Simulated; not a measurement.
# Zn16AlO16: results and run times by method

The system is a supercell of composition Zn16AlO16 with a charge of +2 per cell. A run at the HSE06 level (33 atoms, 1×1×1 shifted k mesh) took 53 s, on 8 threads of an Intel Xeon 6975P-C (Granite Rapids), building on an earlier run. Every run below took under a minute.

Cell: 33 atoms, edges of 6.560, 6.560 and 10.588 Å, angles of 90°, 90° and 120°, 11.96 Å³ per atom. Single points with forces, computed with an electronic-structure code. Settings: a 1×1×1 shifted k mesh; spin-polarised; total moment held. Hardware for each run: 8 threads of an Intel Xeon 6975P-C (Granite Rapids).
- PBE (plane waves to 550 eV with PAW (an earlier set)): 4.9 s; gap 0.31 eV, largest force 0.019 eV/Å, net moment 1.00 μB
- r²SCAN (plane waves to 500 eV with PAW (an earlier set)): 6.8 s; gap 0.56 eV, largest force 0.241 eV/Å, net moment 1.00 μB
- HSE06 (plane waves to 420 eV with PAW (an earlier set); started from an earlier run; also populations, field gradients and analysis of states): 53 s; gap 1.15 eV, largest force 0.409 eV/Å, net moment 1.00 μB

No ratio to PBE is drawn for r²SCAN or HSE06, since the runs differ in settings. At one k point in this cell, the results of HSE06 may be off.

The HSE06 run was launched with `dft run input.yaml --threads 8 --pin off --max-ram 18841MiB --backend cpu --events-out ev --progress --plain --runs-dir out`.

Times are wall-clock times, each measured once on a shared host, where other jobs can slow it. The program was a development build of December 2026, and later builds may differ in speed. With spin, its times can include a search for a lower state. Gaps lie between the cell's highest filled and lowest empty level on the k mesh. The 1×1×1 mesh is coarse, and a denser one would cost more. The results hold for the settings shown, and need not be converged.
